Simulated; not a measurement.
# Timings for Tl2F: PBE, PBE0 and more

Tl2F has 3 atoms, and is taken here with a charge of +1 and with spin multiplicity 3, which need not be its ground state. A run at the PBE0-D4/def2-TZVP level (131 basis functions) finished in 4.4 s, on 4 threads of an Arm Neoverse V2. Every run below took under ten seconds.

Neighbour distances: Tl–Tl 3.36 Å, Tl–F 2.32 Å. Single points, computed with an electronic-structure code. Settings: def2-TZVP (131 functions); unrestricted; no search from other starts; core potential. Each run used 4 threads of an Arm Neoverse V2.

| Method | Energy (hartree) | Wall time | Notes |
| --- | --- | --- | --- |
| PBE-D4 | −444.62279 | 1.4 s | started from an earlier run |
| r²SCAN-D4 | −444.75553 | 4.0 s | started from an earlier run |
| PBE0-D4 | −444.53467 | 4.4 s |  |

No ratio to PBE-D4 is drawn for r²SCAN-D4 or PBE0-D4, because of different settings or a start from an earlier run.

The PBE0-D4 run was launched with `dft run in.yaml --threads 4 --pin off --events-out ev --progress --plain --max-ram 3916MiB`.

Times are wall-clock times, each measured once on a shared host, where other jobs can slow it. The program was a development build of December 2026, and later builds may differ in speed. Results belong to these settings; their convergence is not shown here.
